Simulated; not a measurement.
# Timings for In15SiO24: PBE, HSE06 and more

The system is a supercell of composition In15SiO24. A run at the HSE06 level (40 atoms, 1×1×1 shifted k mesh) took 69 s, on 8 threads of an Intel Xeon 6975P-C (Granite Rapids), building on an earlier run. Every run below took under five minutes.

Cell: 40 atoms, edges of 8.910 Å, angles of 109.5°, 13.61 Å³ per atom. Single points with forces, run with an electronic-structure code. Settings: a 1×1×1 shifted k mesh; spin-polarised; total moment held. Hardware for each run: 8 threads of an Intel Xeon 6975P-C (Granite Rapids).

| Method | Basis | Gap (eV) | Largest force (eV/Å) | Net moment (μB) | Wall time | Notes |
| --- | --- | --- | --- | --- | --- | --- |
| PBE | PAW (an earlier set), 550 eV | 0.08 | 0.028 | 1.00 | 7.2 s |  |
| r²SCAN | PAW (an earlier set), 500 eV | 0.09 | 0.119 | 1.00 | 11 s |  |
| HSE06 | PAW (an earlier set), 420 eV | 0.45 | 0.214 | 1.00 | 69 s | started from an earlier run; also populations, field gradients and analysis of states |

No ratio to PBE is drawn for r²SCAN or HSE06, since the runs differ in settings. At one k point in this cell, the results of HSE06 may be off.

The HSE06 run was launched with `dft run input.yaml --threads 8 --pin off --max-ram 18841MiB --backend cpu --events-out ev --progress --plain --runs-dir out`.

Each time is the wall time of a single run on a host shared with other jobs, which makes it rough. The times of the program are those of a development build of December 2026. With spin, its times can include a search for a lower state. Gaps lie between the cell's highest filled and lowest empty level on the k mesh. The 1×1×1 mesh is coarse, and a denser one would cost more. Results belong to these settings; their convergence is not shown here.
